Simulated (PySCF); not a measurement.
# The cost of calculations on C7H14B2O2

C7H14B2O2 (SMILES CB(C)C12CC(B(O)O)(C1)C2) has 25 atoms, and is taken here as neutral and with spin multiplicity 1. An NMR calculation at the PBE0/pcSseg-1 level (257 basis functions) finished in 50 s in PySCF, on 1 thread of an Arm Neoverse V2.

Neighbour distances include: B–O 1.36 Å, C–C 1.55 to 1.56 Å, B–C 1.57 to 1.58 Å, O–H 0.96 Å. NMR calculations, run with PySCF 2.14.0 (with in-house routines). Settings: pcSseg-1 (257 functions); density fitting. Each one ran with 1 thread of an Arm Neoverse V2.

| Method | Mean C shielding (ppm) | Mean H shielding (ppm) | HOMO–LUMO gap (eV) | Wall time | Notes |
| --- | --- | --- | --- | --- | --- |
| CAM-B3LYP | 146.0 | 29.79 | 9.10 | 69 s |  |
| PBE0 | 147.8 | 29.48 | 6.62 | 50 s | continuum solvent, water |

No cost ratio is given, since the runs differ in settings.

Each time is the wall time of a single run on a host shared with other jobs, which makes it rough. The results hold for the settings shown, and need not be converged.
